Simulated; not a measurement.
# What PBE and PBE0 cost for C33H24N8

C33H24N8 has 65 atoms, and is taken here with a charge of −1 and with spin multiplicity 2. A run at the PBE0-D4/def2-SVP level (694 basis functions) took 24 s, on one NVIDIA H100 GPU and 2 threads of an AMD EPYC 7R13 (Zen 3).

Neighbour distances: C–N 1.16 to 1.45 Å, C–C 1.39 to 1.48 Å, C–H 1.09 to 1.11 Å. Single points, computed with an electronic-structure code. Settings: def2-SVP (694 functions); unrestricted; no search from other starts; density fitting. Hardware for each run: one NVIDIA H100 GPU and 2 threads of an AMD EPYC 7R13 (Zen 3).

| Method | Energy (hartree) | Wall time | Notes |
| --- | --- | --- | --- |
| PBE-D4 | −1706.83905 | 12 s | started from an earlier run |
| PBE0-D4 | −1706.92084 | 24 s |  |

No ratio is drawn from the two times, since the runs differ in settings.

The PBE0-D4 run was launched with `dft run in.yaml --threads 2 --pin off --events-out ev --progress --plain --max-ram 32768MiB --backend cuda --devices 0, --max-vram 18GiB`.

Times are wall-clock times, each measured once on a host shared with other jobs, which makes it rough. Other jobs may have used the GPU too. The program was a development build of December 2026, and later builds may differ in speed. The results hold for the settings shown, and need not be converged.
